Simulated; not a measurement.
# C3H2O: results and run times by method

C3H2O has 6 atoms, and is taken here with a charge of +1 and with spin multiplicity 2. A run at the CCSD(T)/def2-TZVPP level (152 basis functions) took 65 s, on 2 threads of an Arm Neoverse V2. Every run below took under five minutes.

Neighbour distances: C–O 1.54 to 1.65 Å, C–C 1.34 Å, C–H 1.08 Å. Single points, computed with an electronic-structure code. Settings: unrestricted. Each run used 2 threads of an Arm Neoverse V2.

| Method | Basis | Energy (hartree) | Correlation energy (hartree) | Wall time | Notes |
| --- | --- | --- | --- | --- | --- |
| PBE-D4 | def2-TZVPP (152 functions) | −189.99161 | – | 2.5 s |  |
| r²SCAN-D4 | def2-TZVPP (152 functions) | −190.10652 | – | 3.9 s |  |
| B3LYP-D4 | def2-TZVPP (152 functions) | −190.20670 | – | 3.0 s |  |
| PBE0-D4 | def2-TZVPP (152 functions) | −189.98506 | – | 2.3 s |  |
| ωB97M-V | def2-TZVPP (152 functions) | −190.13691 | – | 9.5 s |  |
| B2PLYP | def2-TZVPP (152 functions) | −190.05207 | – | 3.7 s | 4 frozen orbitals |
| MP2 | def2-QZVPP (288 functions) | −189.79901 | −0.65836 | 27 s | 4 frozen orbitals |
| CCSD(T) | def2-TZVPP (152 functions) | −189.81865 | −0.68619 | 65 s | 4 frozen orbitals |

No ratio to PBE-D4/def2-TZVPP is drawn for the higher levels, because of different settings or searches for a lower state. ⟨S²⟩ of the unrestricted determinant reaches 1.25, against 0.75 for a pure spin state. The T1 diagnostic reaches 0.047, so coupled cluster is less dependable here than usual.

The CCSD(T)/def2-TZVPP run was launched with `dft run in.yaml --threads 2 --pin off --events-out ev --progress --plain --max-ram 4352MiB`.

Times are wall-clock times, each measured once on a shared host, where other jobs can slow it. The program was a development build of December 2026, and later builds may differ in speed. Unless noted, its times include a search for a lower state from other starts. Results belong to these settings; their convergence is not shown here.
